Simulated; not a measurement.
# The cost of calculations on WSi3

The system is a crystal of composition WSi3. A run at the r²SCAN level (4 atoms, 12×12×8 k mesh) finished in 7.1 s, on 1 thread of an Intel Xeon 6975P-C (Granite Rapids). Every run below took under a minute.

Cell: 4 atoms, space group P4/mmm, edges of 3.276, 3.276 and 5.155 Å, angles of 90°, 13.83 Å³ per atom. Single points with forces and stress, run with an electronic-structure code. Settings: a 12×12×8 k mesh; no spin polarisation. Each one ran with 1 thread of an Intel Xeon 6975P-C (Granite Rapids).

| Method | Basis | Gap (eV) | Pressure (GPa) | Largest force (eV/Å) | Wall time | Notes |
| --- | --- | --- | --- | --- | --- | --- |
| PBE | PAW, 420 eV | none | 0.0 | 0.001 | 35 s | also bands on a path, DOS, Bader charges, populations and fields on a grid |
| r²SCAN | PAW, 500 eV | none | −4.4 | 0.054 | 7.1 s |  |

No ratio is drawn from the two times, since the runs differ in settings.

The r²SCAN run was launched with `dft run input.yaml --threads 1 --pin off --max-ram 2560MiB --backend cpu --events-out ev --progress --plain --runs-dir out`.

Each time is the wall time of a single run on a host shared with other jobs, which makes it rough. The program was a development build of December 2026, and later builds may differ in speed. The results hold for the settings shown, and need not be converged.
